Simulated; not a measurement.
# The cost of calculations on C3H6S3

C3H6S3 has 12 atoms, and is taken here with a charge of −1 and with spin multiplicity 2. A run at the CCSD(T)/6-31G* level (114 basis functions) took 1.8 min, on 1 thread of an Arm Neoverse V2.

Neighbour distances: C–S 1.80 Å, C–H 1.09 Å. Single points, run with an electronic-structure code. Settings: 6-31G* (114 functions); unrestricted. Each run used 1 thread of an Arm Neoverse V2.
- MP2 (18 frozen orbitals): 19 s; energy −1310.26781 hartree, correlation energy −0.78256 hartree
- CCSD (18 frozen orbitals): 66 s; energy −1310.32867 hartree, correlation energy −0.84342 hartree
- CCSD(T) (18 frozen orbitals): 1.8 min; energy −1310.36213 hartree, correlation energy −0.87688 hartree

No ratio to MP2 is drawn for CCSD or CCSD(T), because of searches for a lower state. MP2 gives 89 % of the correlation energy of CCSD(T).

The CCSD(T) run was launched with `dft run input.yaml --threads 1 --pin off --max-ram 3480MiB --events-out events.jsonl --progress --plain --runs-dir runs`.

Each time is the wall time of a single run on a host shared with other jobs, which makes it rough. The times of the program are those of a development build of December 2026. Unless noted, its times include a search for a lower state from other starts. Results belong to these settings; their convergence is not shown here.
